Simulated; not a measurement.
# What r²SCAN and CCSD(T) cost for SiN2F

SiN2F (SMILES [N-]=N[Si]F) has 4 atoms, and is taken here with a charge of −1 and with spin multiplicity 3, which need not be its ground state. A run at the CCSD(T)/def2-TZVPPD level (162 basis functions) finished in 42 s, on 2 threads of an Intel Xeon 6975P-C (Granite Rapids). Every run below took under a minute.

Neighbour distances: Si–F 1.85 Å, Si–N 1.68 Å, N–N 1.23 Å. Single points, computed with an electronic-structure code. Settings: unrestricted. Each run used 2 threads of an Intel Xeon 6975P-C (Granite Rapids).

| Method | Basis | Energy (hartree) | Wall time | Notes |
| --- | --- | --- | --- | --- |
| r²SCAN-D4 | def2-SVPD (87 functions) | −498.49917 | 0.94 s | no search from other starts |
| HF | STO-3G (24 functions) | −490.90821 | 0.10 s |  |

No ratio is drawn from the two times, since the runs differ in settings. The highest filled level lies above zero in at least one run, where the extra charge is then held only by the finite basis. ⟨S²⟩ of the unrestricted determinant reaches 2.23, against 2.00 for a pure spin state.

Another geometry was used too. Neighbour distances: Si–F 1.75 Å, Si–N 1.77 Å, N–N 1.20 Å. Single point, computed with an electronic-structure code. Settings: def2-TZVPPD (162 functions); unrestricted. CCSD(T) (8 frozen orbitals) took 42 s on 2 threads of an Intel Xeon 6975P-C (Granite Rapids). Result: energy −498.16336 hartree, correlation energy −0.76994 hartree.

⟨S²⟩ of the unrestricted determinant reaches 2.23, against 2.00 for a pure spin state.

The CCSD(T)/def2-TZVPPD run was launched with `dft run input.yaml --threads 2 --pin off --max-ram 4350MiB --events-out events.jsonl --progress --plain --runs-dir runs`.

Each time is the wall time of a single run on a host shared with other jobs, which makes it rough. The times of the program are those of a development build of December 2026. Unless noted, its times include a search for a lower state from other starts. Results belong to these settings; their convergence is not shown here.
